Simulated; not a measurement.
What PBE and CCSDT(Q) cost for AsBr

AsBr has 2 atoms, and is taken here with a charge of +1 and with spin multiplicity 2. A run at the CCSDT(Q)/cc-pVDZ level (54 basis functions) needed 27 s, on 1 thread of an Arm Neoverse V2. Every run below took under a minute.

Neighbour distances: As–Br 2.28 Å. Single points, computed with an electronic-structure code. Settings: cc-pVDZ (54 functions); unrestricted. Each run used 1 thread of an Arm Neoverse V2.

Method    Energy (hartree)  Correlation energy (hartree)  Wall time  Notes
PBE       −4808.92459       –                             4.2 s
r²SCAN    −4809.60860       –                             7.5 s      also forces
HF        −4806.25126       –                             3.9 s
B3LYP     −4809.70890       –                             3.2 s
HSE06     −4809.07379       –                             4.0 s
ωB97X-V   −4809.18446       –                             7.0 s
B2PLYP    −4808.79207       –                             3.6 s      28 frozen orbitals
MP2       −4806.43626       −0.18500                      8.0 s      28 frozen orbitals; also forces
RPA@PBE   −4806.55354       −0.33664                      6.0 s      28 frozen orbitals
CCSD(T)   −4806.46997       −0.21871                      18 s       28 frozen orbitals; also forces
CCSDT(Q)  −4806.47241       −0.22114                      27 s       28 frozen orbitals

No ratio to PBE is drawn for the higher levels, because of different settings or searches for a lower state. CCSDT(Q) lies 2.44 millihartree below CCSD(T).

The CCSDT(Q) run was launched with:
    dft run in.yaml --threads 1 --pin off --events-out ev --progress --plain --max-ram 2393MiB

Times are wall-clock times, each measured once on a host shared with other jobs, which makes it rough. The program was a development build of December 2026, and later builds may differ in speed. Unless noted, its times include a search for a lower state from other starts. The results hold for the settings shown, and need not be converged.
